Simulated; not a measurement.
# The cost of calculations on C4H11Sb

C4H11Sb (SMILES C[CH2][Sb]([CH3])[CH3]) has 16 atoms, and is taken here as neutral and with spin multiplicity 3, which need not be its ground state. A run at the PBE0/def2-SVPD level (200 basis functions) finished in 39 s, on 2 threads of an Arm Neoverse V2.

Neighbour distances: C–Sb 2.18 to 2.20 Å, C–C 1.52 Å, C–H 1.10 Å. Single point, run with an electronic-structure code. Settings: def2-SVPD (200 functions); unrestricted; core potential. PBE0 took 39 s on 2 threads of an Arm Neoverse V2. Result: energy −398.81812 hartree.

Another geometry was used too. Neighbour distances: C–Sb 2.17 to 2.19 Å, C–C 1.51 Å, C–H 1.08 to 1.09 Å. Single point, run with an electronic-structure code. Settings: def2-SVP (137 functions); unrestricted; no search from other starts; core potential. r²SCAN-D4 took 11 s on 2 threads of an Arm Neoverse V2. Result: energy −398.98445 hartree.

The PBE0/def2-SVPD run was launched with `dft run input.yaml --threads 2 --pin off --max-ram 4350MiB --events-out events.jsonl --progress --plain --runs-dir runs`.

Times are wall-clock times, each measured once on a shared host, where other jobs can slow it. The program was a development build of December 2026, and later builds may differ in speed. Unless noted, its times include a search for a lower state from other starts. Results belong to these settings; their convergence is not shown here.
